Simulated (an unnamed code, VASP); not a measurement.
# The cost of calculations on KPH2O4

The system is a periodic cell of composition KPH2O4. A run at the r²SCAN level (32 atoms, 4×5×2 k mesh) took 3.5 min in the unnamed code, on 1 thread of an Arm Neoverse V1.

Cell: 32 atoms, space group P2_1/c, edges of 6.201, 4.560 and 14.486 Å, angles of 90°, 92° and 90°, 12.79 Å³ per atom. Single points with forces, stress, populations and field gradients, run with the unnamed code. Settings: a 4×5×2 k mesh; no spin polarisation. Hardware for each run: 1 thread of an Arm Neoverse V1.

| Method | Basis | Gap (eV) | Pressure (GPa) | Largest force (eV/Å) | Wall time | Notes |
| --- | --- | --- | --- | --- | --- | --- |
| PBE | PAW, 420 eV | 5.38 | 0.4 | 0.099 | 1.7 min |  |
| r²SCAN | PAW, 500 eV | 5.94 | −3.5 | 0.586 | 3.5 min | also fields on a grid |

No cost ratio is given, since the runs differ in settings.

The cell is the same as above. Single point with forces, stress and field gradients, run with VASP 6.6.1. Settings: plane waves to 580 eV with PAW (H, K_sv, O, P); a 4×5×2 k mesh; no spin polarisation. r²SCAN result: gap 5.95 eV, pressure −4.1 GPa, largest force 0.688 eV/Å.

The forces show that the atoms are well away from equilibrium.

The r²SCAN (unnamed code) run was launched with `dft run input.yaml --threads 1 --pin off --max-ram 2560MiB --backend cpu --events-out ev --progress --plain --runs-dir out`.

Each time is the wall time of a single run on a shared host, where other jobs can slow it. The times of the unnamed code are those of a development build of December 2026. Gaps are read on the k mesh, which can miss the band edges. Results belong to these settings; their convergence is not shown here.
